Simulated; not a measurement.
The cost of calculations on BH3Cl

BH3Cl has 5 atoms, and is taken here as neutral and with spin multiplicity 2. A run at the CCSDT(Q)/cc-pVDZ level (47 basis functions) took 35 s, on 1 thread of an Arm Neoverse V2. Every run below took under a minute.

Neighbour distances: Cl–H 1.35 Å, B–H 1.19 Å. No bond of normal length joins BH2 and HCl, which come within 1.93 Å. The geometry need not be a minimum. Single points, computed with an electronic-structure code. Each one ran with 1 thread of an Arm Neoverse V2.

Method         Basis                      Energy (hartree)  Correlation energy (hartree)  Wall time  Notes
PBE            cc-pVDZ (47 functions)     −486.49541        –                             0.93 s     unrestricted
r²SCAN         cc-pVDZ (47 functions)     −486.68893        –                             2.1 s      unrestricted
HF             cc-pVDZ (47 functions)     −485.83619        –                             0.27 s     unrestricted
B3LYP          cc-pVDZ (47 functions)     −486.76320        –                             1.1 s      unrestricted
HSE06          cc-pVDZ (47 functions)     −486.53611        –                             1.4 s      unrestricted
PBE0           cc-pVDZ (47 functions)     −486.54616        –                             1.1 s      unrestricted
B2PLYP         cc-pVDZ (47 functions)     −486.55355        –                             1.3 s      6 frozen orbitals; unrestricted
MP2            def2-mTZVP (50 functions)  −486.04294        −0.20823                      0.66 s     6 frozen orbitals; restricted open-shell; also forces
RPA@PBE        cc-pVDZ (47 functions)     −486.22834        −0.40609                      1.1 s      6 frozen orbitals; unrestricted
MRCISD+Q(3,3)  cc-pVDZ (47 functions)     −486.09452        –                             1.0 s      frozen core; restricted open-shell
CCSD(T)        cc-pVDZ (47 functions)     −486.09466        −0.25847                      1.6 s      6 frozen orbitals; unrestricted
CCSDT          STO-3G (17 functions)      −480.60767        −0.05968                      3.2 s      no frozen orbitals; unrestricted; also forces
CCSDT(Q)       cc-pVDZ (47 functions)     −486.09567        −0.25948                      35 s       6 frozen orbitals; unrestricted

No ratio to PBE/cc-pVDZ is drawn for the higher levels, because of different settings or searches for a lower state. CCSDT(Q)/cc-pVDZ lies 1.01 millihartree below CCSD(T)/cc-pVDZ.

The CCSDT(Q)/cc-pVDZ run was launched with:
    dft run in.yaml --threads 1 --pin off --events-out ev --progress --plain --max-ram 2393MiB

Each time is the wall time of a single run on a host shared with other jobs, which makes it rough. The times of the program are those of a development build of December 2026. Unless noted, its times include a search for a lower state from other starts. The results hold for the settings shown, and need not be converged.
